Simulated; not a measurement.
Si6Cl6: results and run times by method

Si6Cl6 has 12 atoms, and is taken here as neutral and with spin multiplicity 3, which need not be its ground state. A run at the PBE0-D4/def2-SVP level (216 basis functions) needed 91 s, on 4 threads of an Arm Neoverse V2. Every run below took under five minutes.

Neighbour distances: Si–Cl 2.07 Å, Si–Si 2.37 to 2.40 Å. Single points, computed with an electronic-structure code. Settings: def2-SVP (216 functions); unrestricted; no search from other starts. Hardware for each run: 4 threads of an Arm Neoverse V2.

Method     Energy (hartree)  Wall time  Notes
PBE-D4     −4495.00548       40 s       started from an earlier run
r²SCAN-D4  −4496.65962       2.0 min    started from an earlier run
PBE0-D4    −4495.36640       91 s

No ratio to PBE-D4 is drawn for r²SCAN-D4 or PBE0-D4, because of different settings or a start from an earlier run.

The PBE0-D4 run was launched with:
    dft run in.yaml --threads 4 --pin off --events-out ev --progress --plain --max-ram 6963MiB

Each time is the wall time of a single run on a shared host, where other jobs can slow it. The times of the program are those of a development build of December 2026. Results belong to these settings; their convergence is not shown here.
